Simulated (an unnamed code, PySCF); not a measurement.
# The cost of calculations on C5H9Cl2F

C5H9Cl2F (SMILES CCC(CCl)C(F)Cl) has 17 atoms, and is taken here as neutral and with spin multiplicity 1.

Neighbour distances: C–Cl 1.78 Å, C–F 1.36 Å, C–C 1.52 to 1.53 Å, C–H 1.09 to 1.10 Å. Single points, run with the unnamed code. Each one ran with 4 threads of an Arm Neoverse V1.
- r²SCAN-D4 (def2-SVP, 165 functions; no search from other starts): 2.7 s; energy −1215.47152 hartree
- HF (STO-3G, 57 functions): 0.28 s; energy −1199.49135 hartree

No cost ratio is given, since the runs differ in settings.

Another geometry was used too. Neighbour distances: C–Cl 1.78 to 1.79 Å, C–F 1.36 Å, C–C 1.52 to 1.54 Å, C–H 1.09 Å. NMR calculation, computed with PySCF 2.14.0 (with in-house routines). Settings: pcSseg-1 (195 functions); density fitting; continuum solvent, acetone; ωB97X-D. Result: mean C shielding 135.9 ppm, mean H shielding 29.24 ppm, HOMO–LUMO gap 12.90 eV.

The r²SCAN-D4/def2-SVP run was launched with `dft run input.yaml --threads 4 --pin off --max-ram 7830MiB --events-out events.jsonl --progress --plain --runs-dir runs`.

Each time is the wall time of a single run on a shared host, where other jobs can slow it. The times of the unnamed code are those of a development build of December 2026. Unless noted, its times include a search for a lower state from other starts. The results hold for the settings shown, and need not be converged.
